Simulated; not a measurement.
# The cost of calculations on Si3Se2

Si3Se2 has 5 atoms, and is taken here with a charge of +1 and with spin multiplicity 2. A run at the CCSD(T)/def2-SVP level (118 basis functions) finished in 32 s, on 4 threads of an Arm Neoverse V2, building on an earlier run. Every run below took under a minute.

Neighbour distances: Si–Se 2.06 to 2.69 Å, Si–Si 2.31 to 2.47 Å. Single points, computed with an electronic-structure code. Settings: unrestricted; no search from other starts. Hardware for each run: 4 threads of an Arm Neoverse V2.

| Method | Basis | Energy (hartree) | Correlation energy (hartree) | Wall time | Notes |
| --- | --- | --- | --- | --- | --- |
| PBE-D4 | def2-TZVP (207 functions) | −5670.22856 | – | 5.0 s | started from an earlier run; also forces |
| revPBE-D4 | def2-TZVP (207 functions) | −5670.82203 | – | 4.6 s | started from an earlier run |
| r²SCAN-D4 | def2-TZVP (207 functions) | −5671.25790 | – | 14 s | started from an earlier run |
| HF | STO-3G (63 functions) | −5603.75656 | – | 0.80 s |  |
| CAM-B3LYP-D4 | def2-TZVP (207 functions) | −5671.59707 | – | 13 s | started from an earlier run |
| PBE0-D4 | def2-TZVP (207 functions) | −5670.43560 | – | 11 s | started from an earlier run |
| r²SCAN0-D4 | def2-TZVP (207 functions) | −5671.21966 | – | 21 s | started from an earlier run |
| MP2 | def2-TZVP (207 functions) | −5667.05764 | −0.80775 | 10 s | 33 frozen orbitals; started from an earlier run |
| CCSD(T) | def2-SVP (118 functions) | −5666.10113 | −0.75459 | 32 s | 33 frozen orbitals; started from an earlier run |

No ratio to PBE-D4/def2-TZVP is drawn for the higher levels, since the runs differ in settings. ⟨S²⟩ of the unrestricted determinant reaches 1.22, against 0.75 for a pure spin state.

The CCSD(T)/def2-SVP run was launched with `dft run in.yaml --threads 4 --pin off --events-out ev --progress --plain --max-ram 4787MiB`.

Each time is the wall time of a single run on a host shared with other jobs, which makes it rough. The program was a development build of December 2026, and later builds may differ in speed. The results hold for the settings shown, and need not be converged.
